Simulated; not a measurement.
# How long does CCSD(T) take for C2H4Si2?

C2H4Si2 has 8 atoms, and is taken here as neutral and with spin multiplicity 1. A run at the CCSD(T)/def2-TZVPP level (202 basis functions) took 85 s, on 2 threads of an Arm Neoverse N1.

Neighbour distances: Si–C 1.70 to 1.88 Å, C–C 1.32 Å, Si–H 1.48 to 1.49 Å, C–H 1.10 Å. Single points, run with an electronic-structure code. Settings: def2-TZVPP (202 functions). Each one ran with 2 threads of an Arm Neoverse N1.

| Method | Energy (hartree) | Correlation energy (hartree) | HOMO–LUMO gap (eV) | Wall time | Notes |
| --- | --- | --- | --- | --- | --- |
| PBE-D4 | −657.13004 | – | – | 4.6 s |  |
| r²SCAN-D4 | −657.42301 | – | – | 9.5 s |  |
| B3LYP-D4 | −657.58790 | – | – | 5.0 s |  |
| PBE0-D4 | −657.18600 | – | 2.83 | 5.5 s |  |
| ωB97M-V | −657.45073 | – | – | 17 s |  |
| CCSD(T) | −656.45916 | −0.60040 | – | 85 s | 12 frozen orbitals |

On like hardware and at like settings, r²SCAN-D4 took about 2.1 times as long as PBE-D4, ωB97M-V about 3.7 times and CCSD(T) about 19 times.

The CCSD(T) run was launched with `dft run in.yaml --threads 2 --pin off --events-out ev --progress --plain --max-ram 4352MiB`.

Times are wall-clock times, each measured once on a host shared with other jobs, which makes it rough. The times of the program are those of a development build of December 2026. Unless noted, its times include a search for a lower state from other starts. Results belong to these settings; their convergence is not shown here.
